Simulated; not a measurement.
GaSi2H7O2: results and run times by method

GaSi2H7O2 (SMILES [SiH3][O][GaH][O][SiH3]) has 12 atoms, and is taken here as neutral and with spin multiplicity 1. A run at the CCSD(T)/def2-SVP level (131 basis functions) finished in 16 s, on 4 threads of an Arm Neoverse V1. Every run below took under a minute.

Neighbour distances: Ga–O 1.77 Å, Si–O 1.63 Å, Ga–H 1.54 Å, Si–H 1.49 Å. Single points, computed with an electronic-structure code. Each one ran with 4 threads of an Arm Neoverse V1.

Method     Basis                       Energy (hartree)  Correlation energy (hartree)  HOMO–LUMO gap (eV)  Dipole (D)  Wall time  Notes
LDA        def2-TZVPP (292 functions)  −2652.23185       –                             5.05                –           2.3 s
revPBE-D4  def2-TZVPP (292 functions)  −2658.41377       –                             5.30                –           3.8 s
B97M-V     def2-TZVPP (292 functions)  −2658.15323       –                             5.71                –           16 s
r²SCAN-D4  def2-TZVPP (292 functions)  −2658.57864       –                             5.88                1.22        9.0 s      also forces
BHLYP-D4   def2-TZVPP (292 functions)  −2658.63859       –                             9.57                –           6.5 s
HSE06-D4   def2-TZVPP (292 functions)  −2658.03185       –                             6.69                –           7.0 s
PBE0-D4    def2-TZVPP (292 functions)  −2658.05341       –                             7.46                –           6.5 s
PBE-QIDH   def2-TZVPP (292 functions)  −2657.52863       –                             –                   –           11 s       21 frozen orbitals
MP2        def2-TZVPP (292 functions)  −2656.10946       −0.94908                      –                   –           7.0 s      21 frozen orbitals
RPA@PBE    def2-TZVPP (292 functions)  −2656.63687       −1.57234                      –                   –           10 s       21 frozen orbitals
CCSD(T)    def2-SVP (131 functions)    −2655.34429       −0.84078                      –                   –           16 s       21 frozen orbitals

On like hardware and at like settings, PBE-QIDH/def2-TZVPP took about 4.9 times as long as LDA/def2-TZVPP, MP2/def2-TZVPP about 3.1 times and RPA@PBE/def2-TZVPP about 4.4 times. No ratio to LDA/def2-TZVPP is drawn for r²SCAN-D4/def2-TZVPP or CCSD(T)/def2-SVP, since the runs differ in settings.

The CCSD(T)/def2-SVP run was launched with:
    dft run in.yaml --threads 4 --pin off --events-out ev --progress --plain --max-ram 10444MiB

Each time is the wall time of a single run on a host shared with other jobs, which makes it rough. The program was a development build of December 2026, and later builds may differ in speed. Unless noted, its times include a search for a lower state from other starts. Results belong to these settings; their convergence is not shown here.
